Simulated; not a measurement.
# What HF and r²SCAN cost for GaBSnNH3

GaBSnNH3 has 7 atoms, and is taken here as neutral and with spin multiplicity 1. A run at the r²SCAN-D4/def2-SVP level (101 basis functions) needed 1.8 s, on 1 thread of an Intel Xeon 6975P-C (Granite Rapids). Every run below took under ten seconds.

Neighbour distances include: Sn–N 2.52 Å, Ga–N 1.95 Å, B–N 1.27 Å, Sn–H 1.78 Å. Single points, run with an electronic-structure code. Each run used 1 thread of an Intel Xeon 6975P-C (Granite Rapids).

| Method | Basis | Energy (hartree) | HOMO–LUMO gap (eV) | Wall time | Notes |
| --- | --- | --- | --- | --- | --- |
| r²SCAN-D4 | def2-SVP (101 functions) | −2220.27439 | 3.09 | 1.8 s | no search from other starts; core potential |
| HF | STO-3G (58 functions) | −7943.97272 | – | 3.6 s |  |

No cost ratio is given, since the runs differ in settings.

The r²SCAN-D4/def2-SVP run was launched with `dft run input.yaml --threads 1 --pin off --max-ram 2610MiB --events-out events.jsonl --progress --plain --runs-dir runs`.

Each time is the wall time of a single run on a host shared with other jobs, which makes it rough. The times of the program are those of a development build of December 2026. Unless noted, its times include a search for a lower state from other starts. Results belong to these settings; their convergence is not shown here.
